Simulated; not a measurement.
# Timings for C2H7FGe: LDA, CCSD(T) and more

C2H7FGe (SMILES [CH3][GeH2][CH2]F) has 11 atoms, and is taken here as neutral and with spin multiplicity 1. A run at the CCSD(T)/def2-TZVPP level (239 basis functions) needed 2.6 min, on 4 threads of an Arm Neoverse V2. Every run below took under five minutes.

Neighbour distances: Ge–C 1.95 to 1.98 Å, C–F 1.39 Å, Ge–H 1.54 Å, C–H 1.09 Å. Single points, run with an electronic-structure code. Each one ran with 4 threads of an Arm Neoverse V2.

| Method | Basis | Energy (hartree) | Correlation energy (hartree) | HOMO–LUMO gap (eV) | Dipole (D) | Wall time | Notes |
| --- | --- | --- | --- | --- | --- | --- | --- |
| LDA | def2-TZVPP (239 functions) | −2252.75882 | – | 6.81 | – | 1.0 s |  |
| BLYP-D4 | def2-TZVPP (239 functions) | −2257.34229 | – | 6.82 | – | 1.6 s |  |
| B97M-V | def2-TZVPP (239 functions) | −2256.91143 | – | 7.48 | – | 7.5 s |  |
| r²SCAN-D4 | def2-TZVPP (239 functions) | −2257.23302 | – | 7.68 | 1.32 | 4.0 s | also forces |
| HSE06-D4 | def2-TZVPP (239 functions) | −2256.87137 | – | 8.37 | – | 2.6 s |  |
| LC-ωPBE | def2-TZVPP (239 functions) | −2256.96443 | – | 13.96 | – | 2.1 s |  |
| PBE0-D4 | def2-TZVPP (239 functions) | −2256.88069 | – | 9.14 | – | 2.4 s |  |
| PBE-QIDH | def2-TZVPP (239 functions) | −2256.52697 | – | – | – | 4.1 s | 12 frozen orbitals |
| MP2 | def2-QZVPP (470 functions) | −2255.90623 | −1.17748 | – | – | 20 s | 12 frozen orbitals |
| RPA@PBE | def2-TZVPP (239 functions) | −2256.02072 | −1.40260 | – | – | 4.0 s | 12 frozen orbitals |
| CCSD(T) | def2-TZVPP (239 functions) | −2255.61149 | −0.93283 | – | – | 2.6 min | 12 frozen orbitals |

With matching settings and hardware, PBE-QIDH/def2-TZVPP took about 4.1 times as long as LDA/def2-TZVPP, RPA@PBE/def2-TZVPP about 4.0 times and CCSD(T)/def2-TZVPP about 150 times. No ratio to LDA/def2-TZVPP is drawn for r²SCAN-D4/def2-TZVPP or MP2/def2-QZVPP, since the runs differ in settings.

The CCSD(T)/def2-TZVPP run was launched with `dft run in.yaml --threads 4 --pin off --events-out ev --progress --plain --max-ram 10444MiB`.

Times are wall-clock times, each measured once on a host shared with other jobs, which makes it rough. The times of the program are those of a development build of December 2026. Unless noted, its times include a search for a lower state from other starts. Results belong to these settings; their convergence is not shown here.
